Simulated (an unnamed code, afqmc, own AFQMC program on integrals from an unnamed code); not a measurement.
# Timings for GeNH3: PBE, CCSD(T) and more

GeNH3 has 5 atoms, and is taken here as neutral and with spin multiplicity 3, which need not be its ground state. A run at the CCSD(T)/def2-QZVPP level (236 basis functions) needed 8.5 s in the unnamed code, on one NVIDIA H100 GPU and 1 thread of an AMD EPYC 7R13 (Zen 3).

Neighbour distances: Ge–N 1.70 Å, Ge–H 1.53 to 1.54 Å, N–H 1.02 Å. Single points, run with the unnamed code. Settings: unrestricted.

| Method | Basis | Energy (hartree) | Correlation energy (hartree) | Wall time | Hardware | Notes |
| --- | --- | --- | --- | --- | --- | --- |
| PBE | cc-pVDZ (56 functions) | −2132.96691 | – | 3.1 s | 1 thread, AMD EPYC 7R13 (Zen 3) |  |
| r²SCAN | cc-pVDZ (56 functions) | −2133.31948 | – | 7.0 s | 1 thread, AMD EPYC 7R13 (Zen 3) |  |
| HF | cc-pVDZ (56 functions) | −2131.39890 | – | 1.7 s | 1 thread, AMD EPYC 7R13 (Zen 3) |  |
| B3LYP | cc-pVDZ (56 functions) | −2133.40302 | – | 5.0 s | 1 thread, AMD EPYC 7R13 (Zen 3) |  |
| PBE0 | cc-pVDZ (56 functions) | −2133.03187 | – | 3.8 s | 1 thread, AMD EPYC 7R13 (Zen 3) |  |
| ωB97M-V | cc-pVDZ (56 functions) | −2133.20863 | – | 14 s | 1 thread, AMD EPYC 7R13 (Zen 3) |  |
| B2PLYP | cc-pVDZ (56 functions) | −2132.87716 | – | 5.5 s | 1 thread, AMD EPYC 7R13 (Zen 3) | 15 frozen orbitals |
| RPA@PBE | cc-pVDZ (56 functions) | −2131.77400 | −0.40147 | 4.9 s | 1 thread, AMD EPYC 7R13 (Zen 3) | 15 frozen orbitals |
| CCSD(T) | cc-pVDZ (56 functions) | −2131.65399 | −0.25509 | 8.0 s | 1 thread, AMD EPYC 7R13 (Zen 3) | 15 frozen orbitals; also forces |
| CCSD(T) | def2-QZVPP (236 functions) | −2131.83663 | −0.33335 | 8.5 s | 1 × NVIDIA H100 + 1 thread, AMD EPYC 7R13 (Zen 3) | 15 frozen orbitals |
| CCSDT(Q) | cc-pVDZ (56 functions) | −2131.65538 | −0.25646 | 4.2 s | 1 × NVIDIA H100 + 2 threads, AMD EPYC 7R13 (Zen 3) | 15 frozen orbitals |

No ratio to PBE/cc-pVDZ is drawn for the higher levels, because of different hardware or settings or searches for a lower state. CCSDT(Q)/cc-pVDZ lies 1.39 millihartree below CCSD(T)/cc-pVDZ.

The geometry is the same as above. Single point, run with afqmc (an in-house AFQMC program). Settings: cc-pVDZ (56 functions); unrestricted; 12 correlated electrons; integrals made beforehand. AFQMC/CISD (phaseless, with the CISD trial state; statistical error 0.10 millihartree) result: energy −2131.65508 hartree.

Another geometry was used too. Neighbour distances: Ge–N 1.88 Å, Ge–H 1.50 to 1.53 Å, N–H 1.14 Å. The geometry need not be a minimum. Single points, run with the unnamed code. Settings: cc-pVDZ (56 functions). Hardware for each run: 1 thread of an Arm Neoverse V2.

| Method | Energy (hartree) | Correlation energy (hartree) | Wall time | Notes |
| --- | --- | --- | --- | --- |
| PBE | −2133.02099 | – | 1.2 s | unrestricted |
| MP2 | −2131.68178 | −0.23952 | 0.72 s | 10 frozen orbitals; unrestricted |
| SC-NEVPT2(2,4) | −2131.66524 | – | 1.2 s | frozen core; restricted open-shell; no search from other starts |

No ratio to PBE is drawn for MP2 or SC-NEVPT2(2,4), because of different settings or searches for a lower state.

The CCSD(T)/def2-QZVPP run was launched with `dft run in.yaml --threads 1 --pin off --events-out ev --progress --plain --max-ram 16896MiB --backend cuda --devices 0, --max-vram 18GiB`.

Times are wall-clock times, each measured once on a host shared with other jobs, which makes it rough. Other jobs may have used the GPU too. The times of the unnamed code are those of a development build of December 2026. Unless noted, its times include a search for a lower state from other starts. The results hold for the settings shown, and need not be converged.
